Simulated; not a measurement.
# How long does PBE0 take for Zr4H4O10?

Zr4H4O10 has 18 atoms, and is taken here with a charge of −1 and with spin multiplicity 2. A run at the PBE0-D4/def2-SVP level (284 basis functions) finished in 36 s, on 4 threads of an Intel Xeon Platinum 8488C (Sapphire Rapids). Every run below took under a minute.

Neighbour distances include: Zr–Zr 3.02 to 3.41 Å, Zr–O 1.94 to 2.79 Å, O–O 1.50 to 1.51 Å, Zr–H 1.85 to 1.87 Å. Single points, computed with an electronic-structure code. Settings: def2-SVP (284 functions); unrestricted; no search from other starts; core potential. Each run used 4 threads of an Intel Xeon Platinum 8488C (Sapphire Rapids).
- PBE-D4 (started from an earlier run): 16 s; energy −942.17544 hartree
- HF (started from an earlier run): 31 s; energy −936.90768 hartree
- PBE0-D4: 36 s; energy −941.98700 hartree

No ratio to PBE-D4 is drawn for PBE0-D4, since the runs differ in settings. The highest filled level lies above zero in at least one run, where the extra charge is then held only by the finite basis.

The PBE0-D4 run was launched with `dft run in.yaml --threads 4 --pin off --events-out ev --progress --plain --max-ram 6963MiB`.

Each time is the wall time of a single run on a host shared with other jobs, which makes it rough. The times of the program are those of a development build of December 2026. Results belong to these settings; their convergence is not shown here.
